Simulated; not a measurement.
# Timings for BGeO: PBE, CCSDT(Q) and more

BGeO has 3 atoms, and is taken here as neutral and with spin multiplicity 4, which need not be its ground state. A run at the CCSDT(Q)/cc-pVTZ level (103 basis functions) needed 38 s, on one NVIDIA H100 GPU and 2 threads of an AMD EPYC 7R13 (Zen 3).

Neighbour distances: Ge–O 1.62 Å, B–Ge 1.87 Å. Single points, computed with an electronic-structure code. Settings: unrestricted.

| Method | Basis | Energy (hartree) | Correlation energy (hartree) | Wall time | Hardware | Notes |
| --- | --- | --- | --- | --- | --- | --- |
| PBE | cc-pVTZ (103 functions) | −2176.53994 | – | 9.5 s | 1 × NVIDIA H100 + 2 threads, AMD EPYC 7R13 (Zen 3) |  |
| r²SCAN | cc-pVTZ (103 functions) | −2176.91173 | – | 19 s | 1 × NVIDIA H100 + 2 threads, AMD EPYC 7R13 (Zen 3) |  |
| HF | cc-pVTZ (103 functions) | −2174.82088 | – | 7.5 s | 1 thread, AMD EPYC 7R13 (Zen 3) |  |
| B3LYP | cc-pVTZ (103 functions) | −2177.00152 | – | 7.5 s | 1 × NVIDIA H100 + 2 threads, AMD EPYC 7R13 (Zen 3) |  |
| PBE0 | cc-pVTZ (103 functions) | −2176.58228 | – | 18 s | 1 × NVIDIA H100 + 2 threads, AMD EPYC 7R13 (Zen 3) |  |
| ωB97M-V | cc-pVTZ (103 functions) | −2176.80635 | – | 12 s | 1 × NVIDIA H100 + 2 threads, AMD EPYC 7R13 (Zen 3) |  |
| B2PLYP | cc-pVTZ (103 functions) | −2176.47644 | – | 14 s | 1 × NVIDIA H100 + 2 threads, AMD EPYC 7R13 (Zen 3) | 16 frozen orbitals |
| MP2 | 6-31G* (65 functions) | −2174.75632 | −0.30741 | 11 s | 1 thread, Arm Neoverse V2 | 16 frozen orbitals; also forces |
| RPA@PBE | cc-pVTZ (103 functions) | −2175.40483 | −0.64020 | 10 s | 1 × NVIDIA H100 + 2 threads, AMD EPYC 7R13 (Zen 3) | 16 frozen orbitals |
| CCSD(T) | cc-pVTZ (103 functions) | −2175.23206 | −0.41115 | 9.0 s | 1 × NVIDIA H100 + 2 threads, AMD EPYC 7R13 (Zen 3) | 16 frozen orbitals |
| CCSDT(Q) | cc-pVTZ (103 functions) | −2175.23572 | −0.41481 | 38 s | 1 × NVIDIA H100 + 2 threads, AMD EPYC 7R13 (Zen 3) | 16 frozen orbitals |

No ratio to PBE/cc-pVTZ is drawn for the higher levels, because of different hardware or settings or searches for a lower state. CCSDT(Q)/cc-pVTZ lies 3.66 millihartree below CCSD(T)/cc-pVTZ.

The CCSDT(Q)/cc-pVTZ run was launched with `dft run in.yaml --threads 2 --pin off --events-out ev --progress --plain --max-ram 24576MiB --backend cuda --devices 0, --max-vram 18GiB`.

Each time is the wall time of a single run on a shared host, where other jobs can slow it. Other jobs may have used the GPU too. The program was a development build of December 2026, and later builds may differ in speed. Unless noted, its times include a search for a lower state from other starts. The results hold for the settings shown, and need not be converged.
